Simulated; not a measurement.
# What PBE and HSE06 cost for CdCSb2

The system is a crystal of composition CdCSb2. A run at the HSE06 level (4 atoms, 4×4×4 k mesh) took 56 s, on 4 threads of an Arm Neoverse N1. Every run below took under five minutes.

Cell: 4 atoms, space group R3m, edges of 9.977 Å, angles of 19.2°, 23.44 Å³ per atom. Single points with forces and stress, computed with an electronic-structure code. Settings: no spin polarisation.
- PBE (plane waves to 420 eV with PAW; 8×8×8 mesh; also bands on a path and fields on a grid): 19 s on 2 threads of an Arm Neoverse V1; no gap, pressure 1.6 GPa, largest force 0.283 eV/Å
- r²SCAN (plane waves to 500 eV with PAW; 6×6×6 mesh): 11 s on 4 threads of an Arm Neoverse N1; no gap, pressure 0.0 GPa, largest force 0.072 eV/Å
- HSE06 (plane waves to 420 eV with PAW; 4×4×4 mesh): 56 s on 4 threads of an Arm Neoverse N1; no gap, pressure −2.0 GPa, largest force 0.278 eV/Å

No ratio to PBE is drawn for r²SCAN or HSE06, since the runs differ in hardware and settings.

Starting cell: 4 atoms, space group R3m, edges of 9.894 Å, angles of 19.6°, 23.87 Å³ per atom. Relaxation of cell and atoms, run with an electronic-structure code. Settings: plane waves to 500 eV with PAW; an 8×8×8 k mesh; no spin polarisation. r²SCAN took 2.6 min on 2 threads of an Arm Neoverse V1. Result: relaxed volume 23.44 Å³/atom, no gap.

The HSE06 run was launched with `dft run input.yaml --threads 4 --pin off --max-ram 3686MiB --backend cpu --events-out ev --progress --plain --runs-dir out`.

Times are wall-clock times, each measured once on a host shared with other jobs, which makes it rough. The times of the program are those of a development build of December 2026. The 4×4×4 mesh is coarse, and a denser one would cost more. Results belong to these settings; their convergence is not shown here.
